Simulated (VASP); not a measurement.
Timings for Ti3V: PBE and r²SCAN

The system is a slab of composition Ti3V. A run at the r²SCAN level (4 atoms, 14×9×1 k mesh) needed 27 min in VASP, with 1 MPI rank on an Intel Xeon.

Cell: 4 atoms, edges of 2.940, 4.654 and 19.395 Å, angles of 90°. Single point with forces, stress and fields on a grid, run with VASP 6.6.1. Settings: plane waves to 400 eV with PAW (Ti_sv, V_sv); a 12×8×1 k mesh; no spin polarisation. PBE took 5.1 min with 1 MPI rank on an AMD EPYC (Zen 5). Result: no gap, largest force 1.222 eV/Å.

The forces show that the atoms are well away from equilibrium.

Another structure of this composition: 4 atoms, edges of 2.936, 4.638 and 19.390 Å, angles of 90°. Single point with forces and stress, computed with VASP 6.6.1. Settings: plane waves to 440 eV with PAW (Ti_sv, V_sv); a 14×9×1 k mesh; no spin polarisation. r²SCAN took 27 min with 1 MPI rank on an Intel Xeon. Result: no gap, largest force 1.336 eV/Å.

The forces show that the atoms are well away from equilibrium. The time of r²SCAN includes a first step with PBE, which took 8.4 min.

Each step of the r²SCAN run was launched with:
    mpirun -np 1 vasp_std > vasp.out

Each time is the wall time of a single run on a host shared with other jobs, which makes it rough. The results hold for the settings shown, and need not be converged.
